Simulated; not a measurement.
# Si3Te3 at 4 levels of theory: results, times and hardware

Si3Te3 has 6 atoms, and is taken here with a charge of +1 and with spin multiplicity 2. A run at the CCSD(T)/def2-SVP level (132 basis functions) needed 1.8 min, on 4 threads of an Arm Neoverse V2, building on an earlier run. Every run below took under five minutes.

Neighbour distances: Si–Te 2.55 to 2.74 Å. Single points, run with an electronic-structure code. Settings: unrestricted; no search from other starts; core potential. Each run used 4 threads of an Arm Neoverse V2.

| Method | Basis | Energy (hartree) | Correlation energy (hartree) | Wall time | Notes |
| --- | --- | --- | --- | --- | --- |
| PBE-D4 | def2-TZVP (261 functions) | −1672.00829 | – | 8.5 s | started from an earlier run |
| BHLYP-D4 | def2-TZVP (261 functions) | −1672.25725 | – | 23 s | started from an earlier run |
| PBE0-D4 | def2-TZVP (261 functions) | −1672.11472 | – | 26 s |  |
| CCSD(T) | def2-SVP (132 functions) | −1667.97342 | −0.67608 | 1.8 min | 27 frozen orbitals; started from an earlier run |

No ratio to PBE-D4/def2-TZVP is drawn for BHLYP-D4/def2-TZVP, PBE0-D4/def2-TZVP or CCSD(T)/def2-SVP, because of different settings or a start from an earlier run. ⟨S²⟩ of the unrestricted determinant reaches 0.98, against 0.75 for a pure spin state.

The CCSD(T)/def2-SVP run was launched with `dft run in.yaml --threads 4 --pin off --events-out ev --progress --plain --max-ram 4787MiB`.

Times are wall-clock times, each measured once on a shared host, where other jobs can slow it. The times of the program are those of a development build of December 2026. The results hold for the settings shown, and need not be converged.
